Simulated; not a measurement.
# The cost of calculations on CH3FInO

CH3FInO has 7 atoms, and is taken here with a charge of +1 and with spin multiplicity 1. A run at the CCSD(T)/def2-TZVP level (161 basis functions) finished in 21 s, on 2 threads of an Intel Xeon 6975P-C (Granite Rapids). Every run below took under a minute.

Neighbour distances include: In–O 2.59 Å, C–F 1.38 Å, C–O 1.41 Å, O–H 0.97 Å. Single points, run with an electronic-structure code. Settings: core potential. Each run used 2 threads of an Intel Xeon 6975P-C (Granite Rapids).

| Method | Basis | Energy (hartree) | Correlation energy (hartree) | HOMO–LUMO gap (eV) | Wall time | Notes |
| --- | --- | --- | --- | --- | --- | --- |
| PBE0 | def2-TZVPD (200 functions) | −404.78001 | – | 7.22 | 4.2 s | also forces |
| CCSD(T) | def2-TZVP (161 functions) | −403.98425 | −0.94061 | – | 21 s | 7 frozen orbitals |

No cost ratio is given, since the runs differ in settings.

The CCSD(T)/def2-TZVP run was launched with `dft run input.yaml --threads 2 --pin off --max-ram 4350MiB --events-out events.jsonl --progress --plain --runs-dir runs`.

Times are wall-clock times, each measured once on a host shared with other jobs, which makes it rough. The times of the program are those of a development build of December 2026. Unless noted, its times include a search for a lower state from other starts. The results hold for the settings shown, and need not be converged.
